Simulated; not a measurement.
# What BLYP and PBE0 cost for Si2H6SO2

Si2H6SO2 has 11 atoms, and is taken here with a charge of +1 and with spin multiplicity 2. A run at the PBE0/def2-SVPD level (169 basis functions) needed 59 s, on 2 threads of an Intel Xeon Platinum 8375C (Ice Lake). Every run below took under five minutes.

Neighbour distances include: Si–S 2.14 Å, Si–O 1.64 to 1.66 Å, S–H 1.35 Å, Si–H 1.48 to 1.49 Å. Single point, run with an electronic-structure code. Settings: def2-SVPD (169 functions); unrestricted. PBE0 took 59 s on 2 threads of an Intel Xeon Platinum 8375C (Ice Lake). Result: energy −1130.07223 hartree.

Another geometry was used too. Neighbour distances include: Si–S 2.13 Å, Si–O 1.63 to 1.64 Å, S–H 1.34 Å, Si–H 1.47 to 1.49 Å. Single point, run with an electronic-structure code. Settings: cc-pVTZ-DK (246 functions); unrestricted. BLYP took 23 s on 4 threads of an Arm Neoverse V2. Result: energy −1133.52959 hartree.

The PBE0/def2-SVPD run was launched with `dft run input.yaml --threads 2 --pin off --max-ram 4350MiB --events-out events.jsonl --progress --plain --runs-dir runs`.

Times are wall-clock times, each measured once on a shared host, where other jobs can slow it. The program was a development build of December 2026, and later builds may differ in speed. Unless noted, its times include a search for a lower state from other starts. Results belong to these settings; their convergence is not shown here.
